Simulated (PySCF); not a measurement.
# C3H4Cl2O: results and run times by method

C3H4Cl2O (SMILES ClC(Cl)C1CO1) has 10 atoms, and is taken here as neutral and with spin multiplicity 1. An NMR calculation at the PBE0/pcSseg-1 level (136 basis functions) needed 15 s in PySCF, on 1 thread of an Arm Neoverse V1.

Neighbour distances: C–Cl 1.77 to 1.78 Å, C–O 1.39 to 1.40 Å, C–C 1.46 to 1.51 Å, C–H 1.08 to 1.09 Å. NMR calculations with field gradients, run with PySCF 2.14.0 (with in-house routines). Settings: density fitting. Hardware for each run: 1 thread of an Arm Neoverse V1.

| Method | Basis | Mean C shielding (ppm) | Mean H shielding (ppm) | HOMO–LUMO gap (eV) | Wall time | Notes |
| --- | --- | --- | --- | --- | --- | --- |
| BLYP | 6-31G* (100 functions) | 130.1 | 28.70 | 5.38 | 14 s |  |
| PBE0 | pcSseg-1 (136 functions) | 127.2 | 28.00 | 8.27 | 15 s | also fields on a grid |

No cost ratio is given, since the runs differ in settings.

Each time is the wall time of a single run on a host shared with other jobs, which makes it rough. The results hold for the settings shown, and need not be converged.
